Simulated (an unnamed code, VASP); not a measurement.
# Mg63BSi32 at 2 levels of theory: results, times and hardware

The system is a supercell of composition Mg63BSi32. A run at the HSE06 level (96 atoms, 1×1×1 shifted k mesh) took 84 s in the unnamed code, on one NVIDIA GB200 GPU and 8 threads of an Arm Neoverse V2.

Cell: 96 atoms, edges of 12.649 Å, angles of 90°, 21.08 Å³ per atom. Single point with forces, populations and analysis of states, run with the unnamed code. Settings: plane waves to 420 eV with PAW; a 1×1×1 shifted k mesh; spin-polarised; symmetry off. HSE06 took 84 s on one NVIDIA GB200 GPU and 8 threads of an Arm Neoverse V2. Result: largest force 0.135 eV/Å.

At one k point in this cell, the results of HSE06 may be off.

The cell is the same as above. Single point with forces, stress and populations, run with VASP 6.6.1. Settings: plane waves to 420 eV with PAW (B, Mg, Si); a 1×1×1 shifted k mesh; spin-polarised; symmetry off; PBEsol, with 4 MPI ranks on an AMD EPYC 7R13 (Zen 3). Result: pressure −0.5 GPa, largest force 0.028 eV/Å, net moment 0.01 μB.

The HSE06 run was launched with `dft run in.yaml --threads 8 --pin off --max-ram 118750MiB --runs-dir r --events-out ev --progress --plain --backend cuda --devices 0, --max-vram 170GiB`.

Times are wall-clock times, each measured once on a shared host, where other jobs can slow it. Other jobs may have used the GPU too. The times of the unnamed code are those of a development build of December 2026. With spin, its times can include a search for a lower state. Results belong to these settings; their convergence is not shown here.
